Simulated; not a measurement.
SnGeSiH2O at 2 levels of theory: results, times and hardware

SnGeSiH2O has 6 atoms, and is taken here as neutral and with spin multiplicity 1. A run at the r²SCAN-D4/def2-SVP level (100 basis functions) finished in 7.5 s, on 1 thread of an Arm Neoverse N1.

Neighbour distances include: Sn–Ge 2.53 Å, Sn–Si 3.02 Å, Sn–O 2.37 Å, Ge–Si 2.35 Å. Single points, run with an electronic-structure code. Hardware for each run: 1 thread of an Arm Neoverse N1.

Method     Basis                     Energy (hartree)  HOMO–LUMO gap (eV)  Wall time  Notes
r²SCAN-D4  def2-SVP (100 functions)  −2656.79297       1.56                7.5 s      no search from other starts; core potential
HF         STO-3G (61 functions)     −8375.49507       –                   4.2 s

No ratio is drawn from the two times, since the runs differ in settings.

The r²SCAN-D4/def2-SVP run was launched with:
    dft run input.yaml --threads 1 --pin off --max-ram 2610MiB --events-out events.jsonl --progress --plain --runs-dir runs

Times are wall-clock times, each measured once on a host shared with other jobs, which makes it rough. The times of the program are those of a development build of December 2026. Unless noted, its times include a search for a lower state from other starts. Results belong to these settings; their convergence is not shown here.
